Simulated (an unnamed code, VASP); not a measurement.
# The cost of calculations on RbRhI4

The system is a crystal of composition RbRhI4. A relaxation of cell and atoms at the r²SCAN+rVV10 level (6 atoms, 6×6×6 k mesh) needed 4.8 min in the unnamed code, on 2 threads of an Intel Xeon Platinum 8488C (Sapphire Rapids).

Starting cell: 6 atoms, space group I-4, edges of 7.178 Å, angles of 122.9°, 122.9° and 85°, 41.48 Å³ per atom. Relaxation of cell and atoms, run with the unnamed code. Settings: plane waves to 500 eV with PAW; a 6×6×6 k mesh; no spin polarisation. r²SCAN+rVV10 took 4.8 min on 2 threads of an Intel Xeon Platinum 8488C (Sapphire Rapids). Result: relaxed volume 40.66 Å³/atom, no gap.

The cell is the same as at the start above. Single point with forces, stress and fields on a grid, computed with VASP 6.6.1. Settings: plane waves to 500 eV with PAW (I, Rb_sv, Rh_pv); a 4×4×4 k mesh; no spin polarisation; PBEsol. Result: no gap, pressure 0.0 GPa, largest force 0.014 eV/Å.

The r²SCAN+rVV10 run was launched with `dft run input.yaml --threads 2 --pin off --max-ram 2211MiB --backend cpu --events-out ev --progress --plain --runs-dir out`.

Each time is the wall time of a single run on a host shared with other jobs, which makes it rough. The unnamed code was a development build of December 2026, and later builds may differ in speed. Results belong to these settings; their convergence is not shown here.
